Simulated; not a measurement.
# What BLYP and CCSD(T) cost for C2H3NO

C2H3NO (SMILES OC1=NC1) has 7 atoms, and is taken here as neutral and with spin multiplicity 1. A run at the CCSD(T)/def2-TZVPP level (166 basis functions) took 28 s, on 2 threads of an Arm Neoverse V1. Every run below took under a minute.

Neighbour distances include: C–O 1.31 Å, C–N 1.25 to 1.56 Å, C–C 1.42 Å, O–H 0.97 Å. Single points, run with an electronic-structure code. Each run used 2 threads of an Arm Neoverse V1.

| Method | Basis | Energy (hartree) | Correlation energy (hartree) | HOMO–LUMO gap (eV) | Dipole (D) | Wall time | Notes |
| --- | --- | --- | --- | --- | --- | --- | --- |
| BLYP-D4 | def2-TZVPP (166 functions) | −207.95727 | – | 5.97 | – | 1.9 s |  |
| revPBE-D4 | def2-TZVPP (166 functions) | −207.96182 | – | 6.14 | – | 1.4 s |  |
| B97M-V | def2-TZVPP (166 functions) | −207.97185 | – | 6.74 | – | 6.0 s |  |
| r²SCAN-D4 | def2-TZVPP (166 functions) | −207.88962 | – | 6.65 | 1.68 | 3.1 s | also forces |
| BHLYP-D4 | def2-TZVPP (166 functions) | −207.88167 | – | 10.32 | – | 1.9 s |  |
| HSE06-D4 | def2-TZVPP (166 functions) | −207.75936 | – | 7.64 | – | 1.8 s |  |
| PBE0-D4 | def2-TZVPP (166 functions) | −207.76989 | – | 8.42 | – | 1.7 s |  |
| PBE-QIDH | def2-TZVPP (166 functions) | −207.73113 | – | – | – | 3.2 s | 4 frozen orbitals |
| MP2 | def2-QZVPP (318 functions) | −207.61339 | −0.80598 | – | – | 11 s | 4 frozen orbitals |
| RPA@PBE | def2-TZVPP (166 functions) | −207.92303 | −1.16653 | – | – | 3.0 s | 4 frozen orbitals |
| CCSD(T) | def2-TZVPP (166 functions) | −207.59700 | −0.79886 | – | – | 28 s | 4 frozen orbitals |

With matching settings and hardware, PBE-QIDH/def2-TZVPP took about 1.7 times as long as BLYP-D4/def2-TZVPP, RPA@PBE/def2-TZVPP about 1.6 times and CCSD(T)/def2-TZVPP about 15 times. No ratio to BLYP-D4/def2-TZVPP is drawn for r²SCAN-D4/def2-TZVPP or MP2/def2-QZVPP, since the runs differ in settings.

The CCSD(T)/def2-TZVPP run was launched with `dft run in.yaml --threads 2 --pin off --events-out ev --progress --plain --max-ram 4352MiB`.

Each time is the wall time of a single run on a shared host, where other jobs can slow it. The times of the program are those of a development build of December 2026. Unless noted, its times include a search for a lower state from other starts. Results belong to these settings; their convergence is not shown here.
